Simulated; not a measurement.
# Timings for H2I: PBE, full CI and more

H2I has 3 atoms, and is taken here with a charge of +1 and with spin multiplicity 3, which need not be its ground state. A run at the full CI/def2-SVP level (36 basis functions) took 10 s, on one NVIDIA H100 GPU and 2 threads of an AMD EPYC 7R13 (Zen 3).

Neighbour distances: I–H 1.63 Å. Single points, computed with an electronic-structure code. Settings: def2-SVP (36 functions); core potential.

| Method | Energy (hartree) | Correlation energy (hartree) | Wall time | Hardware | Notes |
| --- | --- | --- | --- | --- | --- |
| PBE | −298.33823 | – | 1.1 s | 1 thread, AMD EPYC 7R13 (Zen 3) | unrestricted |
| r²SCAN | −298.46464 | – | 1.6 s | 1 thread, AMD EPYC 7R13 (Zen 3) | unrestricted |
| HF | −297.28760 | – | 0.37 s | 1 thread, AMD EPYC 7R13 (Zen 3) | unrestricted |
| B3LYP | −298.44702 | – | 0.85 s | 1 thread, AMD EPYC 7R13 (Zen 3) | unrestricted |
| PBE0 | −298.36140 | – | 1.1 s | 1 thread, AMD EPYC 7R13 (Zen 3) | unrestricted |
| ωB97M-V | −298.31602 | – | 2.9 s | 1 thread, AMD EPYC 7R13 (Zen 3) | unrestricted |
| B2PLYP | −298.05552 | – | 1.0 s | 1 thread, AMD EPYC 7R13 (Zen 3) | 9 frozen orbitals; unrestricted |
| RPA@PBE | −297.48240 | −0.20739 | 2.0 s | 1 thread, AMD EPYC 7R13 (Zen 3) | 9 frozen orbitals; unrestricted |
| CCSD(T) | −297.41295 | −0.12535 | 1.4 s | 1 thread, AMD EPYC 7R13 (Zen 3) | 9 frozen orbitals; unrestricted |
| CCSDT(Q) | −297.41363 | −0.12604 | 5.5 s | 1 thread, AMD EPYC 7R13 (Zen 3) | 9 frozen orbitals; unrestricted |
| CCSDTQ | −297.41365 | −0.12605 | 13 s | 1 × NVIDIA H100 + 2 threads, AMD EPYC 7R13 (Zen 3) | 9 frozen orbitals; unrestricted |
| full CI | −297.41336 | – | 10 s | 1 × NVIDIA H100 + 2 threads, AMD EPYC 7R13 (Zen 3) | 9 frozen orbitals; restricted open-shell |

No ratio to PBE is drawn for the higher levels, because of different hardware or settings or searches for a lower state. CCSDTQ lies 0.70 millihartree below CCSD(T).

The full CI run was launched with `dft run in.yaml --threads 2 --pin off --events-out ev --progress --plain --max-ram 16896MiB --backend cuda --devices 0, --max-vram 18GiB`.

Each time is the wall time of a single run on a shared host, where other jobs can slow it. Other jobs may have used the GPU too. The program was a development build of December 2026, and later builds may differ in speed. Unless noted, its times include a search for a lower state from other starts. Results belong to these settings; their convergence is not shown here.
